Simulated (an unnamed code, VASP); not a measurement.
# C18H: results and run times by method

The system is a slab of composition C18H. A relaxation of the atoms at the r²SCAN-D3(BJ) level (19 atoms, 2×2×1 k mesh) took 6.3 min in the unnamed code, on 4 threads of an AMD EPYC 7B13 (Zen 3).

Starting cell: 19 atoms, edges of 7.398, 7.398 and 13.000 Å, angles of 90°, 90° and 120°. Relaxation of the atoms, computed with the unnamed code. Settings: plane waves to 500 eV with PAW; a 2×2×1 k mesh; spin-polarised. r²SCAN-D3(BJ) took 6.3 min on 4 threads of an AMD EPYC 7B13 (Zen 3). Result: no gap.

Another structure of this composition, at the start: 19 atoms, edges of 7.398, 7.398 and 11.000 Å, angles of 90°, 90° and 120°. Relaxation of the atoms, computed with VASP 6.6.1. Further output: populations. Settings: plane waves to 520 eV with PAW (C, H); a 2×2×1 k mesh; spin-polarised; PBE-D3(BJ). Result: no gap.

The r²SCAN-D3(BJ) run was launched with `dft run input.yaml --threads 4 --pin off --max-ram 10240MiB --backend cpu --events-out ev --progress --plain --runs-dir out`.

Each time is the wall time of a single run on a shared host, where other jobs can slow it. The times of the unnamed code are those of a development build of December 2026. The 2×2×1 mesh is coarse, and a denser one would cost more. Some runs may not have reached the lowest state. Results belong to these settings; their convergence is not shown here.
